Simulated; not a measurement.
# The cost of calculations on CuInBGeH2F

CuInBGeH2F has 7 atoms, and is taken here as neutral and with spin multiplicity 1. A run at the CCSD(T)/def2-SVP level (127 basis functions) took 44 s, on 2 threads of an Intel Xeon 6975P-C (Granite Rapids).

Neighbour distances include: In–Ge 3.16 Å, Cu–In 2.48 Å, In–F 2.37 Å, In–B 2.29 Å. Single points, computed with an electronic-structure code. Settings: core potential. Each run used 2 threads of an Intel Xeon 6975P-C (Granite Rapids).
- MP2 (def2-TZVPP, 252 functions; 20 frozen orbitals): 17 s; energy −4030.61078 hartree, correlation energy −1.74686 hartree
- CCSD(T) (def2-SVP, 127 functions; 20 frozen orbitals): 44 s; energy −4029.19062 hartree, correlation energy −0.97973 hartree

No ratio is drawn from the two times, since the runs differ in settings.

The CCSD(T)/def2-SVP run was launched with `dft run input.yaml --threads 2 --pin off --max-ram 4350MiB --events-out events.jsonl --progress --plain --runs-dir runs`.

Each time is the wall time of a single run on a host shared with other jobs, which makes it rough. The times of the program are those of a development build of December 2026. Unless noted, its times include a search for a lower state from other starts. Results belong to these settings; their convergence is not shown here.
